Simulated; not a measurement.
C2HBGe at 3 levels of theory: results, times and hardware

C2HBGe (SMILES B1[C]2=[Ge]=[C]12) has 5 atoms, and is taken here as neutral and with spin multiplicity 1. A run at the CCSD(T)/def2-TZVPP level (155 basis functions) needed 2.1 min, on 1 thread of an AMD EPYC (Zen 3).

Neighbour distances: Ge–C 1.94 Å, C–C 1.46 Å, B–C 1.48 Å, B–H 1.19 Å. Single points, computed with an electronic-structure code. Each one ran with 1 thread of an AMD EPYC (Zen 3).

Method   Basis                       Energy (hartree)  Correlation energy (hartree)  HOMO–LUMO gap (eV)  Dipole (D)  Wall time  Notes
PBE0     def2-TZVPD (174 functions)  −2178.17905       –                             4.27                1.56        15 s       also forces
CCSD(T)  def2-TZVPP (155 functions)  −2176.92963       −0.65149                      –                   –           2.1 min    12 frozen orbitals

No ratio is drawn from the two times, since the runs differ in settings.

Another geometry was used too. Neighbour distances: Ge–C 1.93 Å, C–C 1.49 Å, B–C 1.49 Å, B–H 1.15 Å. Single point, run with an electronic-structure code. Settings: def2-SVP (79 functions); no search from other starts. r²SCAN-D4 took 4.5 s on 1 thread of an AMD EPYC (Zen 3). Result: energy −2178.12669 hartree.

The CCSD(T)/def2-TZVPP run was launched with:
    dft run input.yaml --threads 1 --pin off --max-ram 2610MiB --events-out events.jsonl --progress --plain --runs-dir runs

Each time is the wall time of a single run on a shared host, where other jobs can slow it. The program was a development build of December 2026, and later builds may differ in speed. Unless noted, its times include a search for a lower state from other starts. Results belong to these settings; their convergence is not shown here.
